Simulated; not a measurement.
Timings for Ge2H4O: r²SCAN, CCSD(T) and more

Ge2H4O has 7 atoms, and is taken here as neutral and with spin multiplicity 1. A run at the CCSD(T)/def2-TZVP level (151 basis functions) took 72 s, on 1 thread of an Intel Xeon at 2.7 GHz. Every run below took under five minutes.

Neighbour distances: Ge–Ge 2.96 Å, Ge–O 2.03 Å, Ge–H 1.60 to 1.88 Å, O–H 0.96 Å. Single points, computed with an electronic-structure code. Each one ran with 1 thread of an Intel Xeon at 2.7 GHz.

Method     Basis                    Energy (hartree)  HOMO–LUMO gap (eV)  Wall time  Notes
r²SCAN-D4  def2-SVP (98 functions)  −4230.98493       3.61                2.2 s      no search from other starts
HF         STO-3G (45 functions)    −4179.58696       –                   0.57 s

No ratio is drawn from the two times, since the runs differ in settings.

Another geometry was used too. Neighbour distances: Ge–Ge 2.89 Å, Ge–O 2.02 to 2.04 Å, Ge–H 1.60 to 1.80 Å, O–H 0.97 Å. Single point, computed with an electronic-structure code. Settings: def2-TZVP (151 functions). CCSD(T) (19 frozen orbitals) took 72 s on 1 thread of an Intel Xeon at 2.7 GHz. Result: energy −4228.71065 hartree, correlation energy −0.77858 hartree.

The CCSD(T)/def2-TZVP run was launched with:
    dft run input.yaml --threads 1 --pin off --max-ram 2610MiB --events-out events.jsonl --progress --plain --runs-dir runs

Times are wall-clock times, each measured once on a shared host, where other jobs can slow it. The times of the program are those of a development build of December 2026. Unless noted, its times include a search for a lower state from other starts. The results hold for the settings shown, and need not be converged.
